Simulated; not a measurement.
How long does r²SCAN take for CsVCoN3?

The system is a crystal of composition CsVCoN3. A run at the r²SCAN level (6 atoms, 6×6×12 k mesh) needed 5.8 min, on 1 thread of an Intel Xeon Platinum 8581C (Emerald Rapids). Every run below took under ten minutes.

Cell: 6 atoms, space group P-6m2, edges of 5.604, 5.604 and 2.786 Å, angles of 90°, 90° and 120°, 12.63 Å³ per atom. Single points with forces, stress and populations, computed with an electronic-structure code. Settings: a 6×6×12 k mesh; spin-polarised. Each run used 1 thread of an Intel Xeon Platinum 8581C (Emerald Rapids).

Method  Basis        Gap (eV)  Pressure (GPa)  Largest force (eV/Å)  Net moment (μB)  Wall time  Notes
PBE     PAW, 420 eV  none      0.0             0.000                 3.74             4.6 min    also bands on a path, DOS, Bader charges and fields on a grid
r²SCAN  PAW, 500 eV  none      −0.9            0.486                 3.86             5.8 min

No ratio is drawn from the two times, since the runs differ in settings.

The r²SCAN run was launched with:
    dft run input.yaml --threads 1 --pin off --max-ram 2560MiB --backend cpu --events-out ev --progress --plain --runs-dir out

Times are wall-clock times, each measured once on a host shared with other jobs, which makes it rough. The times of the program are those of a development build of December 2026. With spin, its times can include a search for a lower state. Some runs may not have reached the lowest state. The results hold for the settings shown, and need not be converged.
